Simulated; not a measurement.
# How long does HSE06 take for Ga5Al3O12?

The system is a periodic cell of composition Ga5Al3O12. A run at the HSE06 level (120 atoms, 1×1×1 shifted k mesh) finished in 62 s, on one NVIDIA GB300 GPU and 8 threads of an Arm Neoverse V2. Every run below took under five minutes.

Cell: 120 atoms, space group Pm, edges of 12.123, 8.993 and 11.487 Å, angles of 90°, 103.8° and 90°, 10.13 Å³ per atom. Single point with forces, populations and analysis of states, run with an electronic-structure code. Settings: plane waves to 420 eV with PAW; a 1×1×1 shifted k mesh; no spin polarisation; symmetry off. HSE06 took 62 s on one NVIDIA GB300 GPU and 8 threads of an Arm Neoverse V2. Result: gap 5.47 eV, largest force 0.193 eV/Å.

Starting cell: 120 atoms, space group P1, edges of 12.101, 8.996 and 11.488 Å, angles of 90°, 103.8° and 90°, 10.12 Å³ per atom. Relaxation of the atoms and part of the cell, computed with an electronic-structure code. Further output: populations. Settings: plane waves to 420 eV with PAW; a 1×1×1 shifted k mesh; no spin polarisation; symmetry off. PBEsol took 12 s on one NVIDIA GB300 GPU and 8 threads of an Arm Neoverse V2. Result: relaxed volume 10.13 Å³/atom, gap 3.57 eV.

The HSE06 run was launched with `dft run in.yaml --threads 8 --pin off --max-ram 118750MiB --runs-dir r --events-out ev --progress --plain --backend cuda --devices 0,`.

Times are wall-clock times, each measured once on a host shared with other jobs, which makes it rough. Other jobs may have used the GPU too. The program was a development build of December 2026, and later builds may differ in speed. Gaps are read on the k mesh, which can miss the band edges. The 1×1×1 mesh is coarse, and a denser one would cost more. Results belong to these settings; their convergence is not shown here.
